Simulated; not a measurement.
# The cost of calculations on Ti16TaN14

The system is a supercell of composition Ti16TaN14. A run at the r²SCAN level (31 atoms, 3×3×3 k mesh) needed 16 s, on 8 threads of an Intel Xeon 6975P-C (Granite Rapids).

Cell: 31 atoms, edges of 7.355 Å, angles of 109.5°, 9.88 Å³ per atom. Single points with forces, run with an electronic-structure code. Settings: a 3×3×3 k mesh; no spin polarisation. Each one ran with 8 threads of an Intel Xeon 6975P-C (Granite Rapids).

| Method | Basis | Gap (eV) | Largest force (eV/Å) | Wall time |
| --- | --- | --- | --- | --- |
| LDA | PAW (an earlier set), 420 eV | none | 0.398 | 6.8 s |
| PBEsol | PAW (an earlier set), 420 eV | none | 0.190 | 7.0 s |
| r²SCAN | PAW (an earlier set), 500 eV | none | 0.239 | 16 s |

No ratio to LDA is drawn for r²SCAN, since the runs differ in settings.

The r²SCAN run was launched with `dft run input.yaml --threads 8 --pin off --max-ram 19783MiB --backend cpu --events-out ev --progress --plain --runs-dir out`.

Times are wall-clock times, each measured once on a shared host, where other jobs can slow it. The program was a development build of December 2026, and later builds may differ in speed. Results belong to these settings; their convergence is not shown here.
